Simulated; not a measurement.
# C2H4Cl2O2: results and run times by method

C2H4Cl2O2 (SMILES COC(O)(Cl)Cl) has 10 atoms, and is taken here as neutral and with spin multiplicity 1. A run at the CCSD(T)/def2-TZVPP level (264 basis functions) took 4.0 min, on 4 threads of an Arm Neoverse V2. Every run below took under five minutes.

Neighbour distances: C–Cl 1.79 Å, C–O 1.36 to 1.42 Å, O–H 0.97 Å, C–H 1.09 Å. Single points, computed with an electronic-structure code. Each one ran with 4 threads of an Arm Neoverse V2.

| Method | Basis | Energy (hartree) | Correlation energy (hartree) | HOMO–LUMO gap (eV) | Dipole (D) | Wall time | Notes |
| --- | --- | --- | --- | --- | --- | --- | --- |
| LDA | def2-TZVPP (264 functions) | −1144.82793 | – | 5.94 | – | 1.2 s |  |
| revPBE-D4 | def2-TZVPP (264 functions) | −1149.36689 | – | 6.02 | – | 1.9 s |  |
| B97M-V | def2-TZVPP (264 functions) | −1149.29432 | – | 6.82 | – | 8.5 s |  |
| r²SCAN-D4 | def2-TZVPP (264 functions) | −1149.40315 | – | 6.56 | 2.74 | 4.9 s | also forces |
| HSE06-D4 | def2-TZVPP (264 functions) | −1149.00605 | – | 7.85 | – | 3.4 s |  |
| PBE0-D4 | def2-TZVPP (264 functions) | −1149.03285 | – | 8.64 | – | 3.1 s |  |
| r²SCAN0-D4 | def2-TZVPP (264 functions) | −1149.36302 | – | 8.97 | – | 5.5 s |  |
| B2PLYP | def2-TZVPP (264 functions) | −1149.14992 | – | – | – | 6.0 s | 14 frozen orbitals |
| MP2 | def2-QZVPP (488 functions) | −1148.21846 | −1.29629 | – | – | 23 s | 14 frozen orbitals |
| RPA@PBE | def2-TZVPP (264 functions) | −1148.69980 | −1.88771 | – | – | 5.5 s | 14 frozen orbitals |
| CCSD(T) | def2-TZVPP (264 functions) | −1148.17755 | −1.29121 | – | – | 4.0 min | 14 frozen orbitals |

With matching settings and hardware, B2PLYP/def2-TZVPP took about 4.8 times as long as LDA/def2-TZVPP, RPA@PBE/def2-TZVPP about 4.4 times and CCSD(T)/def2-TZVPP about 190 times. No ratio to LDA/def2-TZVPP is drawn for r²SCAN-D4/def2-TZVPP or MP2/def2-QZVPP, since the runs differ in settings.

The CCSD(T)/def2-TZVPP run was launched with `dft run in.yaml --threads 4 --pin off --events-out ev --progress --plain --max-ram 10444MiB`.

Times are wall-clock times, each measured once on a shared host, where other jobs can slow it. The program was a development build of December 2026, and later builds may differ in speed. Unless noted, its times include a search for a lower state from other starts. Results belong to these settings; their convergence is not shown here.
